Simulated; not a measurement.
How long does CCSD(T) take for CHB2Se?

CHB2Se (SMILES [Se-]B1B=C1) has 5 atoms, and is taken here with a charge of −1 and with spin multiplicity 1. A run at the CCSD(T)/def2-SVPD level (109 basis functions) finished in 6.3 s, on 2 threads of an Intel Xeon Platinum 8488C (Sapphire Rapids). Every run below took under ten seconds.

Neighbour distances: B–Se 1.84 Å, B–C 1.37 to 1.65 Å, B–B 1.62 Å, C–H 1.09 Å. Single points, computed with an electronic-structure code. Each run used 2 threads of an Intel Xeon Platinum 8488C (Sapphire Rapids).

Method   Basis                        Energy (hartree)  Correlation energy (hartree)  Wall time  Notes
MP2      def2-TZVPPD (185 functions)  −2488.28081       −0.63343                      3.3 s      12 frozen orbitals
CCSD(T)  def2-SVPD (109 functions)    −2487.85599       −0.59660                      6.3 s      12 frozen orbitals

No ratio is drawn from the two times, since the runs differ in settings.

Another geometry was used too. Neighbour distances: B–Se 1.86 Å, B–C 1.38 to 1.60 Å, B–B 1.53 Å, C–H 1.08 Å. Single point, run with an electronic-structure code. Settings: def2-SVPD (109 functions); no search from other starts. r²SCAN-D4 took 1.7 s on 2 threads of an Intel Xeon Platinum 8488C (Sapphire Rapids). Result: energy −2489.53359 hartree.

The CCSD(T)/def2-SVPD run was launched with:
    dft run input.yaml --threads 2 --pin off --max-ram 4350MiB --events-out events.jsonl --progress --plain --runs-dir runs

Each time is the wall time of a single run on a host shared with other jobs, which makes it rough. The program was a development build of December 2026, and later builds may differ in speed. Unless noted, its times include a search for a lower state from other starts. Results belong to these settings; their convergence is not shown here.
